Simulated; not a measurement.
# What PBE and r²SCAN cost for Ta2VOs

The system is a crystal of composition Ta2VOs. A relaxation of cell and atoms at the r²SCAN level (4 atoms, 12×12×12 k mesh) needed 91 s, on 1 thread of an Arm Neoverse V1. Every run below took under five minutes.

Starting cell: 4 atoms, space group Fm-3m, edges of 4.464 Å, angles of 60°, 15.73 Å³ per atom. Relaxations of cell and atoms, computed with an electronic-structure code. Settings: a 12×12×12 k mesh; no spin polarisation.
- PBE (plane waves to 420 eV with PAW): 34 s on 1 thread of an Intel Xeon Platinum 8259CL (Cascade Lake); relaxed volume 15.90 Å³/atom, no gap
- r²SCAN (plane waves to 500 eV with PAW): 91 s on 1 thread of an Arm Neoverse V1; relaxed volume 15.66 Å³/atom, no gap

No ratio is drawn from the two times, since the runs differ in hardware and settings.

The r²SCAN run was launched with `dft run input.yaml --threads 1 --pin off --max-ram 2560MiB --backend cpu --events-out ev --progress --plain --runs-dir out`.

Times are wall-clock times, each measured once on a shared host, where other jobs can slow it. The times of the program are those of a development build of December 2026. Results belong to these settings; their convergence is not shown here.
